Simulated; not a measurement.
# How long does CCSD(T) take for BH3OF4?

BH3OF4 has 9 atoms, and is taken here as neutral and with spin multiplicity 1. A run at the CCSD(T)/def2-TZVPP level (228 basis functions) needed 26 s, on 8 threads of an Intel Xeon 6975P-C (Granite Rapids). Every run below took under a minute.

Neighbour distances: B–F 1.34 to 1.40 Å, B–O 1.66 Å, F–H 0.94 Å, O–H 0.96 to 0.98 Å. No bond of normal length joins BH2OF3 and HF, which come within 1.66 Å. The geometry need not be a minimum. Single points, computed with an electronic-structure code. Hardware for each run: 8 threads of an Intel Xeon 6975P-C (Granite Rapids).

| Method | Basis | Energy (hartree) | Correlation energy (hartree) | HOMO–LUMO gap (eV) | Wall time | Notes |
| --- | --- | --- | --- | --- | --- | --- |
| LDA | def2-TZVPP (228 functions) | −498.34147 | – | – | 0.45 s |  |
| PBE-D4 | def2-TZVPP (228 functions) | −501.19621 | – | – | 0.55 s |  |
| B97M-V | def2-TZVPP (228 functions) | −501.53429 | – | – | 1.6 s |  |
| r²SCAN-D4 | def2-TZVPP (228 functions) | −501.48150 | – | – | 0.85 s |  |
| HF | STO-3G (33 functions) | −492.25046 | – | – | 0.10 s |  |
| B3LYP-D4 | def2-TZVPP (228 functions) | −501.70869 | – | – | 0.75 s |  |
| PBE0-D4 | def2-TZVPP (228 functions) | −501.20220 | – | 11.10 | 0.70 s |  |
| ωB97M-V | def2-TZVPP (228 functions) | −501.56513 | – | – | 1.8 s |  |
| B2PLYP | def2-TZVPP (228 functions) | −501.41727 | – | – | 1.6 s | 6 frozen orbitals |
| MP2 | def2-QZVPP (432 functions) | −501.01847 | −1.50772 | – | 5.5 s | 6 frozen orbitals |
| RPA@PBE | def2-TZVPP (228 functions) | −501.48025 | −2.06254 | – | 1.6 s | 6 frozen orbitals |
| CCSD(T) | def2-TZVPP (228 functions) | −500.91764 | −1.42900 | – | 26 s | 6 frozen orbitals |

On like hardware and at like settings, B2PLYP/def2-TZVPP took about as long as B97M-V/def2-TZVPP, RPA@PBE/def2-TZVPP about as long and CCSD(T)/def2-TZVPP about 16 times as long. No ratio to B97M-V/def2-TZVPP is drawn for B3LYP-D4/def2-TZVPP, PBE0-D4/def2-TZVPP or MP2/def2-QZVPP, because of different settings or a very short run.

The CCSD(T)/def2-TZVPP run was launched with `dft run in.yaml --threads 8 --pin off --events-out ev --progress --plain --max-ram 19148MiB`.

Each time is the wall time of a single run on a host shared with other jobs, which makes it rough. The times of the program are those of a development build of December 2026. Unless noted, its times include a search for a lower state from other starts. Results belong to these settings; their convergence is not shown here.
